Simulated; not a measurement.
# Timings for C4H5NO3S: r²SCAN, CCSD(T) and more

C4H5NO3S (SMILES O=S(=O)(O)c1cc[nH]c1) has 14 atoms, and is taken here as neutral and with spin multiplicity 1. A run at the CCSD(T)/def2-SVP level (155 basis functions) finished in 39 s, on 4 threads of an Intel Xeon Platinum 8259CL (Cascade Lake). Every run below took under a minute.

Neighbour distances include: S–O 1.44 to 1.63 Å, C–S 1.74 Å, C–N 1.36 to 1.37 Å, C–C 1.37 to 1.42 Å. Single points, run with an electronic-structure code. Each one ran with 4 threads of an Intel Xeon Platinum 8259CL (Cascade Lake).
- MP2 (def2-TZVPP, 360 functions; 13 frozen orbitals): 12 s; energy −832.83517 hartree, correlation energy −1.73724 hartree
- CCSD(T) (def2-SVP, 155 functions; 13 frozen orbitals): 39 s; energy −831.84635 hartree, correlation energy −1.46549 hartree

No ratio is drawn from the two times, since the runs differ in settings.

Another geometry was used too. Neighbour distances include: S–O 1.42 to 1.62 Å, C–S 1.75 Å, C–N 1.35 to 1.36 Å, C–C 1.37 to 1.41 Å. Single point, run with an electronic-structure code. Settings: def2-SVP (155 functions); no search from other starts. r²SCAN-D4 took 2.0 s on 4 threads of an Intel Xeon Platinum 8259CL (Cascade Lake). Result: energy −833.27528 hartree.

The CCSD(T)/def2-SVP run was launched with `dft run input.yaml --threads 4 --pin off --max-ram 7830MiB --events-out events.jsonl --progress --plain --runs-dir runs`.

Times are wall-clock times, each measured once on a shared host, where other jobs can slow it. The times of the program are those of a development build of December 2026. Unless noted, its times include a search for a lower state from other starts. The results hold for the settings shown, and need not be converged.
